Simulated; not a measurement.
# What HF and r²SCAN cost for C4H7FSi

C4H7FSi (SMILES FC=CC=C[SiH3]) has 13 atoms, and is taken here as neutral and with spin multiplicity 1. A run at the r²SCAN-D4/def2-SVP level (123 basis functions) finished in 2.5 s, on 2 threads of an AMD EPYC 7R43 (Zen 3). Every run below took under ten seconds.

Neighbour distances include: Si–C 1.88 Å, C–F 1.34 Å, C–C 1.33 to 1.44 Å, Si–H 1.46 to 1.47 Å. Single points, computed with an electronic-structure code. Each one ran with 2 threads of an AMD EPYC 7R43 (Zen 3).

| Method | Basis | Energy (hartree) | HOMO–LUMO gap (eV) | Wall time | Notes |
| --- | --- | --- | --- | --- | --- |
| r²SCAN-D4 | def2-SVP (123 functions) | −545.46888 | 4.13 | 2.5 s | no search from other starts |
| HF | STO-3G (41 functions) | −537.26317 | – | 0.26 s |  |

No cost ratio is given, since the runs differ in settings.

The r²SCAN-D4/def2-SVP run was launched with `dft run input.yaml --threads 2 --pin off --max-ram 5220MiB --events-out events.jsonl --progress --plain --runs-dir runs`.

Times are wall-clock times, each measured once on a shared host, where other jobs can slow it. The program was a development build of December 2026, and later builds may differ in speed. Unless noted, its times include a search for a lower state from other starts. Results belong to these settings; their convergence is not shown here.
